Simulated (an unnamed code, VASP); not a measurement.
# What r²SCAN cost for Mg3ZnS4

The system is a crystal of composition Mg3ZnS4. A relaxation of cell and atoms at the r²SCAN+rVV10 level (8 atoms, 6×6×6 k mesh) finished in 34 min in VASP, with 1 MPI rank on an Intel Xeon (Emerald Rapids).

Starting cell: 8 atoms, space group I-43m, edges of 5.611 Å, angles of 109.5°, 17.00 Å³ per atom. Relaxation of cell and atoms, computed with VASP 6.6.1. Settings: plane waves to 660 eV with PAW (Mg, S, Zn); a 6×6×6 k mesh; no spin polarisation. r²SCAN+rVV10 took 34 min with 1 MPI rank on an Intel Xeon (Emerald Rapids). Result: relaxed volume 17.16 Å³/atom, gap 2.44 eV.

The time of r²SCAN+rVV10 includes a first relaxation with PBE, which took 3.7 min.

Starting cell: 8 atoms, space group I-43m, edges of 6.159 Å, angles of 109.5°, 22.48 Å³ per atom. Relaxation of cell and atoms, run with the unnamed code. Settings: plane waves to 420 eV with PAW; a 4×4×4 k mesh; no spin polarisation. PBEsol result: relaxed volume 17.00 Å³/atom, gap 1.74 eV.

Each step of the r²SCAN+rVV10 run was launched with `mpirun -np 1 vasp_std > vasp.out`.

Times are wall-clock times, each measured once on a shared host, where other jobs can slow it. Gaps are read on the k mesh, which can miss the band edges. Results belong to these settings; their convergence is not shown here.
